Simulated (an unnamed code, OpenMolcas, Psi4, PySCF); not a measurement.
The cost of calculations on SiH3Br

SiH3Br has 5 atoms, and is taken here with a charge of +1 and with spin multiplicity 2. A run at the CCSD(T)/def2-TZVP level (103 basis functions) finished in 2.3 min in the unnamed code, on 1 thread of an Arm Neoverse V2.

Neighbour distances: Si–Br 2.22 Å, Si–H 1.48 Å. Single points, run with the unnamed code. Settings: unrestricted.

Method    Basis                      Energy (hartree)  Correlation energy (hartree)  Wall time  Hardware                   Notes
PBE       def2-TZVP (103 functions)  −2864.55862       –                             41 s       1 thread, Arm Neoverse V2
SVWN5     def2-TZVP (103 functions)  −2860.36348       –                             17 s       1 thread, Arm Neoverse V2
r²SCAN    def2-TZVP (103 functions)  −2865.05385       –                             2.6 min    1 thread, Arm Neoverse V2
HF        def2-TZVP (103 functions)  −2862.77731       –                             39 s       1 thread, Arm Neoverse V2
B3LYP     def2-TZVP (103 functions)  −2865.15030       –                             71 s       1 thread, Arm Neoverse V2
PBE0      def2-TZVP (103 functions)  −2864.67276       –                             81 s       1 thread, Arm Neoverse V2
ωB97M-V   def2-TZVP (103 functions)  −2864.91676       –                             5.7 min    1 thread, Arm Neoverse V2
PBE-QIDH  def2-TZVP (103 functions)  −2864.26813       –                             3.5 min    1 thread, Arm Neoverse V2  14 frozen orbitals
MP2       def2-TZVP (103 functions)  −2863.13579       −0.35848                      55 s       1 thread, Arm Neoverse V2  14 frozen orbitals
RPA@PBE0  def2-TZVP (103 functions)  −2863.32521       −0.57861                      83 s       1 thread, Arm Neoverse V2  14 frozen orbitals
CCSD(T)   def2-TZVP (103 functions)  −2863.18358       −0.40627                      2.3 min    1 thread, Arm Neoverse V2  14 frozen orbitals
CCSDT     STO-3G (30 functions)      −2831.84096       −0.06733                      6.0 s      1 thread, Arm Neoverse V1  14 frozen orbitals
CCSDT(Q)  STO-3G (30 functions)      −2831.84098       −0.06735                      11 s       1 thread, Arm Neoverse V1  14 frozen orbitals
full CI   STO-3G (30 functions)      −2831.84099       –                             38 s       1 thread, Arm Neoverse V1  14 frozen orbitals

No ratio to PBE/def2-TZVP is drawn for the higher levels, because of different hardware or settings or searches for a lower state. MP2/def2-TZVP gives 88 % of the correlation energy of CCSD(T)/def2-TZVP.

The geometry is the same as above. Single points, run with Psi4 1.11. Settings: def2-TZVP (103 functions); unrestricted.

Method      Energy (hartree)  Correlation energy (hartree)  Notes
PBE         −2864.55862       –                             also forces
r²SCAN      −2865.05386       –                             also forces
HF          −2862.77731       –                             also forces
HSE06       −2864.67031       –                             also forces
DSD-PBEP86  −2863.95360       –                             14 frozen orbitals; density fitting for correlation
MP2         −2863.13579       −0.35848                      14 frozen orbitals
MP3         −2863.16281       −0.38550                      14 frozen orbitals
CCSD        −2863.17163       −0.39431                      14 frozen orbitals

MP2 gives 91 % of the correlation energy of CCSD.

The geometry is the same as above. Single points, computed with PySCF 2.14.0. Settings: def2-TZVP (103 functions); unrestricted. Each run used 1 thread of an Arm Neoverse V1.

Method   Energy (hartree)  Correlation energy (hartree)  Notes
r²SCAN   −2865.05375       –
B3LYP    −2865.15030       –
B2PLYP   −2864.58310       –                             14 frozen orbitals
CCSD(T)  −2863.18358       −0.40627                      14 frozen orbitals

The geometry is the same as above. Single points, run with OpenMolcas 26.06. Settings: def2-TZVP (103 functions); unrestricted. Hardware for each run: 1 thread of an Arm Neoverse V1.

Method  Energy (hartree)
PBE     −2864.55862
r²SCAN  −2865.05392
PBE0    −2864.67276

The CCSD(T)/def2-TZVP (unnamed code) run was launched with:
    dft run job.yaml --threads 1 --pin off --max-ram 3480MiB --events-out events.jsonl --progress --plain --runs-dir runs

Times are wall-clock times, each measured once on a host shared with other jobs, which makes it rough. The times of the unnamed code are those of a development build of December 2026. Unless noted, its times include a search for a lower state from other starts. The results hold for the settings shown, and need not be converged.
